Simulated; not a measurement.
# Timings for C2H4LiSi: PBE, CCSD(T) and more

C2H4LiSi (SMILES [Li][C-]=[SiH]C) has 8 atoms, and is taken here with a charge of −1 and with spin multiplicity 1. A run at the CCSD(T)/def2-TZVPPD level (212 basis functions) finished in 2.0 min, on 2 threads of an Arm Neoverse V2. Every run below took under five minutes.

Neighbour distances: Si–C 1.71 to 1.91 Å, Li–C 1.88 Å, Si–H 1.53 Å, C–H 1.09 to 1.10 Å. Single points, computed with an electronic-structure code. Settings: def2-TZVPPD (212 functions). Hardware for each run: 2 threads of an Arm Neoverse V2.

| Method | Energy (hartree) | Correlation energy (hartree) | HOMO–LUMO gap (eV) | Wall time | Notes |
| --- | --- | --- | --- | --- | --- |
| PBE-D4 | −375.28804 | – | – | 4.1 s |  |
| r²SCAN-D4 | −375.47710 | – | – | 8.5 s |  |
| B3LYP-D4 | −375.60283 | – | – | 4.7 s |  |
| PBE0-D4 | −375.31546 | – | 1.22 | 4.4 s |  |
| ωB97M-V | −375.47731 | – | – | 15 s |  |
| CCSD(T) | −374.92063 | −0.60101 | – | 2.0 min | 7 frozen orbitals |

On like hardware and at like settings, r²SCAN-D4 took about 2.1 times as long as PBE-D4, ωB97M-V about 3.5 times and CCSD(T) about 29 times. The highest filled level lies above zero in at least one run, where the extra charge is then held only by the finite basis. The T1 diagnostic reaches 0.047, so coupled cluster is less dependable here than usual.

The CCSD(T) run was launched with `dft run in.yaml --threads 2 --pin off --events-out ev --progress --plain --max-ram 4352MiB`.

Times are wall-clock times, each measured once on a shared host, where other jobs can slow it. The times of the program are those of a development build of December 2026. Unless noted, its times include a search for a lower state from other starts. The results hold for the settings shown, and need not be converged.
